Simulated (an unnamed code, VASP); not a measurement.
# Timings for B4SbP3: PBE, HSE06 and more

The system is a crystal of composition B4SbP3. A run at the HSE06 level (8 atoms, 4×4×4 k mesh) took 33 s in the unnamed code, on 4 threads of an Intel Xeon Platinum 8488C (Sapphire Rapids).

Cell: 8 atoms, space group P-43m, edges of 4.716 Å, angles of 90°, 13.11 Å³ per atom. Single points with forces, stress and bands on a path, run with the unnamed code. Settings: no spin polarisation. Each one ran with 4 threads of an Intel Xeon Platinum 8488C (Sapphire Rapids).

| Method | Basis | k mesh | Gap (eV) | Pressure (GPa) | Largest force (eV/Å) | Wall time | Notes |
| --- | --- | --- | --- | --- | --- | --- | --- |
| PBE | PAW, 420 eV | 6×6×6 | 0.93 | 1.3 | 0.092 | 2.6 s | also fields on a grid |
| r²SCAN | PAW, 500 eV | 6×6×6 | 1.07 | 0.0 | 0.006 | 2.8 s |  |
| HSE06 | PAW, 420 eV | 4×4×4 | 1.60 | −1.4 | 0.029 | 33 s |  |
| PBE0 | PAW, 420 eV | 4×4×4 | 2.27 | −1.5 | 0.037 | 33 s | also fields on a grid |

No ratio to PBE is drawn for r²SCAN, HSE06 or PBE0, since the runs differ in settings.

Starting cell: 8 atoms, space group P-43m, edges of 4.730 Å, angles of 90°, 13.23 Å³ per atom. Relaxation of cell and atoms, run with VASP 6.6.1. Settings: plane waves to 550 eV with PAW (B, P, Sb); a 6×6×6 k mesh; no spin polarisation; r²SCAN. Result: relaxed volume 13.10 Å³/atom, gap 1.08 eV.

r²SCAN includes a first relaxation with PBE.

The HSE06 run was launched with `dft run input.yaml --threads 4 --pin off --max-ram 6451MiB --backend cpu --events-out ev --progress --plain --runs-dir out`.

Each time is the wall time of a single run on a shared host, where other jobs can slow it. The unnamed code was a development build of December 2026, and later builds may differ in speed. Gaps are read on the k mesh, which can miss the band edges. Results belong to these settings; their convergence is not shown here.
